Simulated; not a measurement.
Timings for CH2FSi: HF and r²SCAN

CH2FSi has 5 atoms, and is taken here with a charge of +1 and with spin multiplicity 1. A run at the r²SCAN-D4/def2-SVP level (56 basis functions) finished in 1.8 s, on 1 thread of an Intel Xeon at 2.5 GHz (Skylake/Cascade Lake). Every run below took under ten seconds.

Neighbour distances: Si–C 1.71 Å, F–H 0.95 Å, C–H 1.09 Å. No bond of normal length joins CHSi and HF, which come within 2.20 Å. Single points, run with an electronic-structure code. Each run used 1 thread of an Intel Xeon at 2.5 GHz (Skylake/Cascade Lake).

Method     Basis                    Energy (hartree)  Wall time  Notes
r²SCAN-D4  def2-SVP (56 functions)  −427.81621        1.8 s      no search from other starts
HF         STO-3G (21 functions)    −421.71633        0.39 s

No ratio is drawn from the two times, since the runs differ in settings.

The r²SCAN-D4/def2-SVP run was launched with:
    dft run input.yaml --threads 1 --pin off --max-ram 2610MiB --events-out events.jsonl --progress --plain --runs-dir runs

Each time is the wall time of a single run on a host shared with other jobs, which makes it rough. The times of the program are those of a development build of December 2026. Unless noted, its times include a search for a lower state from other starts. The results hold for the settings shown, and need not be converged.
